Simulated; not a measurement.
# GaOClF at 10 levels of theory: results, times and hardware

GaOClF (SMILES [O][Ga]([F])[Cl]) has 4 atoms, and is taken here as neutral and with spin multiplicity 2. A run at the CCSD(T)/def2-QZVPP level (273 basis functions) took 32 s, on one NVIDIA H100 GPU and 2 threads of an AMD EPYC 7R13 (Zen 3). Every run below took under a minute.

Neighbour distances: Ga–Cl 2.10 Å, Ga–F 1.73 Å, Ga–O 1.79 Å. Single points, computed with an electronic-structure code. Settings: unrestricted.

| Method | Basis | Energy (hartree) | Correlation energy (hartree) | Dipole (D) | Wall time | Hardware | Notes |
| --- | --- | --- | --- | --- | --- | --- | --- |
| BLYP-D4 | def2-TZVPP (152 functions) | −2560.31490 | – | – | 8.5 s | 2 threads, AMD EPYC 7R13 (Zen 3) |  |
| revPBE-D4 | def2-TZVPP (152 functions) | −2559.97374 | – | – | 6.5 s | 2 threads, AMD EPYC 7R13 (Zen 3) |  |
| B97M-V | def2-TZVPP (152 functions) | −2559.70403 | – | – | 23 s | 2 threads, AMD EPYC 7R13 (Zen 3) |  |
| r²SCAN-D4 | def2-TZVPP (152 functions) | −2560.14016 | – | 0.71 | 14 s | 2 threads, AMD EPYC 7R13 (Zen 3) | also forces |
| HSE06-D4 | def2-TZVPP (152 functions) | −2559.66112 | – | – | 13 s | 2 threads, AMD EPYC 7R13 (Zen 3) |  |
| PBE0-D4 | def2-TZVPP (152 functions) | −2559.67624 | – | – | 13 s | 2 threads, AMD EPYC 7R13 (Zen 3) |  |
| r²SCAN0-D4 | def2-TZVPP (152 functions) | −2560.08599 | – | – | 21 s | 2 threads, AMD EPYC 7R13 (Zen 3) |  |
| B2PLYP | def2-TZVPP (152 functions) | −2559.66336 | – | – | 25 s | 2 threads, AMD EPYC 7R13 (Zen 3) | 16 frozen orbitals |
| RPA@PBE | def2-TZVPP (152 functions) | −2558.44488 | −1.30234 | – | 12 s | 2 threads, AMD EPYC 7R13 (Zen 3) | 16 frozen orbitals |
| CCSD(T) | def2-SVP (78 functions) | −2557.27642 | −0.68757 | – | 19 s | 2 threads, AMD EPYC 7R13 (Zen 3) | 16 frozen orbitals |
| CCSD(T) | def2-QZVPP (273 functions) | −2558.45928 | −1.17551 | – | 32 s | 1 × NVIDIA H100 + 2 threads, AMD EPYC 7R13 (Zen 3) | 16 frozen orbitals |

No ratio to BLYP-D4/def2-TZVPP is drawn for the higher levels, because of different hardware or settings or searches for a lower state.

The CCSD(T)/def2-QZVPP run was launched with `dft run in.yaml --threads 2 --pin off --events-out ev --progress --plain --max-ram 32768MiB --backend cuda --devices 0, --max-vram 18GiB`.

Each time is the wall time of a single run on a shared host, where other jobs can slow it. Other jobs may have used the GPU too. The times of the program are those of a development build of December 2026. Unless noted, its times include a search for a lower state from other starts. Results belong to these settings; their convergence is not shown here.
